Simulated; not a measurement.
# How long does HSE06 take for AlSiNH4BrCl?

AlSiNH4BrCl has 9 atoms, and is taken here with a charge of +1 and with spin multiplicity 2. A run at the HSE06-D3(BJ)-ATM/aug-cc-pVTZ level (347 basis functions) finished in 68 s, on 4 threads of an Arm Neoverse V2. Every run below took under five minutes.

Neighbour distances include: Al–Br 2.26 Å, Si–Cl 2.08 Å, Al–Si 2.44 Å, Al–N 1.75 Å. Single points with forces, computed with an electronic-structure code. Settings: unrestricted. Each run used 4 threads of an Arm Neoverse V2.
- BLYP-D4 (cc-pVTZ, 231 functions): 15 s; energy −3623.39128 hartree
- HSE06-D3(BJ)-ATM (aug-cc-pVTZ, 347 functions): 68 s; energy −3622.58819 hartree

No ratio is drawn from the two times, since the runs differ in settings.

The HSE06-D3(BJ)-ATM/aug-cc-pVTZ run was launched with `dft run in.yaml --threads 4 --pin off --events-out ev --progress --plain --max-ram 10444MiB`.

Times are wall-clock times, each measured once on a host shared with other jobs, which makes it rough. The times of the program are those of a development build of December 2026. Unless noted, its times include a search for a lower state from other starts. The results hold for the settings shown, and need not be converged.
